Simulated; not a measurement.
CH10FNSi at 12 levels of theory: results, times and hardware

CH10FNSi has 14 atoms, and is taken here as neutral and with spin multiplicity 1. A run at the CCSD(T)/def2-TZVPP level (275 basis functions) took 5.4 min, on 8 threads of an AMD EPYC.

Neighbour distances include: Si–N 2.04 Å, Si–C 2.13 Å, Si–H 1.49 to 1.51 Å, N–H 1.01 to 1.02 Å. No bond of normal length joins CH9NSi, H and F, which come within 1.17 Å. The geometry comes from a search for a transition state. Single points, computed with an electronic-structure code. Hardware for each run: 8 threads of an AMD EPYC.

Method     Basis                       Energy (hartree)  Correlation energy (hartree)  HOMO–LUMO gap (eV)  Wall time  Notes
LDA        def2-TZVPP (275 functions)  −485.57132        –                             –                   8.5 s
PBE-D4     def2-TZVPP (275 functions)  −487.88401        –                             –                   10 s
B97M-V     def2-TZVPP (275 functions)  −488.13300        –                             –                   23 s
r²SCAN-D4  def2-TZVPP (275 functions)  −488.13240        –                             –                   16 s
HF         STO-3G (34 functions)       −480.37529        –                             –                   1.2 s
B3LYP-D4   def2-TZVPP (275 functions)  −488.30174        –                             –                   12 s
PBE0-D4    def2-TZVPP (275 functions)  −487.92441        –                             6.94                14 s
ωB97M-V    def2-TZVPP (275 functions)  −488.13544        –                             –                   25 s
PBE-QIDH   def2-TZVPP (275 functions)  −487.81042        –                             –                   25 s       8 frozen orbitals
MP2        def2-QZVPP (541 functions)  −487.46636        −0.92939                      –                   76 s       8 frozen orbitals
RPA@PBE    def2-TZVPP (275 functions)  −487.90072        −1.43923                      –                   23 s       8 frozen orbitals
CCSD(T)    def2-TZVPP (275 functions)  −487.45871        −0.94049                      –                   5.4 min    8 frozen orbitals

No ratio to PBE-D4/def2-TZVPP is drawn for the higher levels, because of different settings or possibly different loads on the hosts.

The CCSD(T)/def2-TZVPP run was launched with:
    dft run in.yaml --threads 8 --pin off --events-out ev --progress --plain --max-ram 19148MiB

Times are wall-clock times, each measured once on a host shared with other jobs, which makes it rough. The times of the program are those of a development build of December 2026. Unless noted, its times include a search for a lower state from other starts. The results hold for the settings shown, and need not be converged.
